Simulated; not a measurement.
Timings for Ga48AlN47: PBE, HSE06 and more

The system is a supercell of composition Ga48AlN47. A run at the HSE06 level (96 atoms, 1×1×1 shifted k mesh) took 31 s, on one NVIDIA H100 GPU and 4 threads of an AMD EPYC 7R13 (Zen 3), building on an earlier run. Every run below took under a minute.

Cell: 96 atoms, edges of 11.150, 11.150 and 10.487 Å, angles of 90°, 90° and 120°, 11.76 Å³ per atom. Single points with forces, run with an electronic-structure code. Settings: a 1×1×1 shifted k mesh; no spin polarisation. Hardware for each run: one NVIDIA H100 GPU and 4 threads of an AMD EPYC 7R13 (Zen 3).

Method  Basis                         Gap (eV)  Largest force (eV/Å)  Wall time  Notes
PBE     PAW (an earlier set), 420 eV  0.42      0.020                 2.2 s      started from an earlier run
r²SCAN  PAW (an earlier set), 500 eV  0.55      0.098                 2.8 s
HSE06   PAW (an earlier set), 420 eV  1.03      0.256                 31 s       started from an earlier run; also populations and analysis of states

No ratio to PBE is drawn for r²SCAN or HSE06, since the runs differ in settings. From PBE to HSE06 the gap goes from 0.42 to 1.03 eV.

Times are wall-clock times, each measured once on a host shared with other jobs, which makes it rough. Other jobs may have used the GPU too. The times of the program are those of a development build of December 2026. Gaps lie between the cell's highest filled and lowest empty level on the k mesh. Results belong to these settings; their convergence is not shown here.
